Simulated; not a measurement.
# Ca31NbO32: results and run times by method

The system is a supercell of composition Ca31NbO32 with a charge of +1 per cell. A run at the HSE06 level (64 atoms, 1×1×1 shifted k mesh) took 27 s, on one NVIDIA GB200 GPU and 8 threads of an Arm Neoverse V2.

Cell: 64 atoms, edges of 9.535 Å, angles of 90°, 13.55 Å³ per atom. Single points with forces, populations and analysis of states, computed with an electronic-structure code. Settings: a 1×1×1 shifted k mesh; spin-polarised; symmetry off.

| Method | Basis | Gap (eV) | Largest force (eV/Å) | Net moment (μB) | Wall time | Hardware |
| --- | --- | --- | --- | --- | --- | --- |
| PBE | PAW, 420 eV | 0.37 | 0.213 | 2.00 | 9.1 s | 1 × NVIDIA H100 + 2 threads, AMD EPYC 7R13 (Zen 3) |
| r²SCAN | PAW, 500 eV | 0.77 | 0.347 | 2.00 | 16 s | 1 × NVIDIA H100 + 2 threads, AMD EPYC 7R13 (Zen 3) |
| HSE06 | PAW, 420 eV | 1.86 | 0.310 | 2.00 | 27 s | 1 × NVIDIA GB200 + 8 threads, Arm Neoverse V2 |

No ratio to PBE is drawn for r²SCAN or HSE06, since the runs differ in hardware or settings. The gap is 1.49 eV wider with HSE06 than with PBE.

The HSE06 run was launched with `dft run in.yaml --threads 8 --pin off --max-ram 118750MiB --runs-dir r --events-out ev --progress --plain --backend cuda --devices 0, --max-vram 170GiB`.

Each time is the wall time of a single run on a host shared with other jobs, which makes it rough. Other jobs may have used the GPU too. The program was a development build of December 2026, and later builds may differ in speed. With spin, its times can include a search for a lower state. Gaps lie between the cell's highest filled and lowest empty level on the k mesh. Results belong to these settings; their convergence is not shown here.
